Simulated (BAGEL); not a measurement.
# What HF and B3LYP cost for CuH2OBr

CuH2OBr (SMILES [OH2+][Cu-][Br]) has 5 atoms, and is taken here as neutral and with spin multiplicity 1. A run at the B3LYP/def2-SVPD level (114 basis functions) finished in 16 s in BAGEL, on 1 thread of an Intel Xeon 6975P-C (Granite Rapids). Every run below took under a minute.

Neighbour distances: Cu–Br 2.20 Å, Cu–O 1.97 Å, O–H 0.96 Å. Single points, computed with BAGEL 1.2.2. Settings: def2-SVPD (114 functions); density fitting with qzvpp-jkfit. Each one ran with 1 thread of an Intel Xeon 6975P-C (Granite Rapids).
- HF: 4.5 s; energy −4286.87156 hartree, HOMO–LUMO gap 9.79 eV, dipole 9.56 D
- B3LYP: 16 s; energy −4290.67122 hartree, HOMO–LUMO gap 4.37 eV, dipole 8.43 D
- PBE0: 14 s; energy −4289.97164 hartree, HOMO–LUMO gap 4.95 eV, dipole 8.59 D

With matching settings and hardware, PBE0 took about 3.1 times as long as HF.

The B3LYP run was launched with `BAGEL_NUM_THREADS=1 BAGEL input.json > input.out`.

Times are wall-clock times, each measured once on a shared host, where other jobs can slow it. Results belong to these settings; their convergence is not shown here.
